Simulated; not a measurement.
# C4H8BFSi: results and run times by method

C4H8BFSi (SMILES CC#CB(F)C[SiH3]) has 15 atoms, and is taken here as neutral and with spin multiplicity 1. A run at the CCSD(T)/def2-SVP level (142 basis functions) took 23 s, on 4 threads of an Arm Neoverse V2.

Neighbour distances include: Si–C 1.89 Å, B–F 1.34 Å, C–C 1.22 to 1.45 Å, B–C 1.53 to 1.56 Å. Single points, run with an electronic-structure code. Hardware for each run: 4 threads of an Arm Neoverse V2.
- PBE0 (def2-SVPD, 211 functions; also forces): 5.1 s; energy −570.71279 hartree, HOMO–LUMO gap 6.56 eV, dipole 2.52 D
- MP2 (def2-TZVPP, 340 functions; 11 frozen orbitals): 7.5 s; energy −570.45501 hartree, correlation energy −1.11248 hartree
- CCSD(T) (def2-SVP, 142 functions; 11 frozen orbitals): 23 s; energy −569.90727 hartree, correlation energy −0.98990 hartree

No ratio to PBE0/def2-SVPD is drawn for MP2/def2-TZVPP or CCSD(T)/def2-SVP, since the runs differ in settings.

Another geometry was used too. Neighbour distances include: Si–C 1.91 Å, B–F 1.33 Å, C–C 1.21 to 1.44 Å, B–C 1.51 to 1.56 Å. Single point, computed with an electronic-structure code. Settings: def2-SVP (142 functions); no search from other starts. r²SCAN-D4 took 1.7 s on 4 threads of an Arm Neoverse V2. Result: energy −570.96019 hartree.

The CCSD(T)/def2-SVP run was launched with `dft run input.yaml --threads 4 --pin off --max-ram 7830MiB --events-out events.jsonl --progress --plain --runs-dir runs`.

Each time is the wall time of a single run on a host shared with other jobs, which makes it rough. The times of the program are those of a development build of December 2026. Unless noted, its times include a search for a lower state from other starts. Results belong to these settings; their convergence is not shown here.
